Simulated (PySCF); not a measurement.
# How long does PBE0 take for C13H23O?

C13H23O (SMILES COC[C+](C)C1CC1(C)C1CCCC1) has 37 atoms, and is taken here with a charge of +1 and with spin multiplicity 1. An NMR calculation at the PBE0/pcSseg-1 level (353 basis functions) needed 1.7 min in PySCF, on 2 threads of an Intel Xeon 6975P-C (Granite Rapids). Every run below took under five minutes.

Neighbour distances: C–O 1.38 to 1.41 Å, C–C 1.38 to 1.78 Å, C–H 1.09 to 1.12 Å. NMR calculations, run with PySCF 2.14.0 (with in-house routines). Settings: pcSseg-1 (353 functions); density fitting. Each one ran with 2 threads of an Intel Xeon 6975P-C (Granite Rapids).
- CAM-B3LYP: 97 s; mean C shielding 110.1 ppm, mean H shielding 28.60 ppm, HOMO–LUMO gap 7.36 eV
- PBE0 (also a triplet excitation and fields on a grid): 1.7 min; mean C shielding 112.6 ppm, mean H shielding 28.50 ppm, HOMO–LUMO gap 4.90 eV

No ratio is drawn from the two times, since the runs differ in settings.

Each time is the wall time of a single run on a host shared with other jobs, which makes it rough. Results belong to these settings; their convergence is not shown here.
